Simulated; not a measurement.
# Timings for Cd2Cl2: PBE, PBE0 and more

Cd2Cl2 has 4 atoms, and is taken here as neutral and with spin multiplicity 3, which need not be its ground state. A run at the PBE0-D4/def2-TZVP level (154 basis functions) needed 6.5 s, on 4 threads of an Arm Neoverse V2.

Neighbour distances: Cd–Cl 2.26 to 2.62 Å. Single points, computed with an electronic-structure code. Settings: def2-TZVP (154 functions); unrestricted; no search from other starts; core potential. Each one ran with 4 threads of an Arm Neoverse V2.

| Method | Energy (hartree) | Wall time | Notes |
| --- | --- | --- | --- |
| PBE-D4 | −1255.61219 | 3.2 s | started from an earlier run |
| r²SCAN-D4 | −1256.02911 | 9.5 s | started from an earlier run |
| PBE0-D4 | −1255.66135 | 6.5 s |  |

No ratio to PBE-D4 is drawn for r²SCAN-D4 or PBE0-D4, because of different settings or a start from an earlier run.

The PBE0-D4 run was launched with `dft run in.yaml --threads 4 --pin off --events-out ev --progress --plain --max-ram 3916MiB`.

Each time is the wall time of a single run on a host shared with other jobs, which makes it rough. The times of the program are those of a development build of December 2026. Results belong to these settings; their convergence is not shown here.
